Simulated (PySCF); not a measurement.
# C5H8F3P at 2 levels of theory: results, times and hardware

C5H8F3P (SMILES CC=CP(C)C(F)(F)F) has 17 atoms, and is taken here as neutral and with spin multiplicity 1. A TDDFT calculation at the PBE0/def2-SVPD level (257 basis functions) took 38 s in PySCF, on 1 thread of an Intel Xeon 6975P-C (Granite Rapids). Every run below took under a minute.

Neighbour distances: C–P 1.82 to 1.89 Å, C–F 1.34 to 1.35 Å, C–C 1.33 to 1.49 Å, C–H 1.08 to 1.09 Å. TDDFT calculations with polarisability, computed with PySCF 2.14.0 (with in-house routines). Settings: density fitting. Hardware for each run: 1 thread of an Intel Xeon 6975P-C (Granite Rapids).
- CAM-B3LYP (cc-pVDZ, 170 functions; 1 singlet; Tamm–Dancoff): 17 s; lowest singlet excitation 6.11 eV, HOMO–LUMO gap 9.59 eV
- PBE0 (def2-SVPD, 257 functions; 6 singlets and 2 triplets): 38 s; lowest singlet excitation 5.59 eV, HOMO–LUMO gap 6.95 eV

No cost ratio is given, since the runs differ in settings.

Each time is the wall time of a single run on a shared host, where other jobs can slow it. The results hold for the settings shown, and need not be converged.
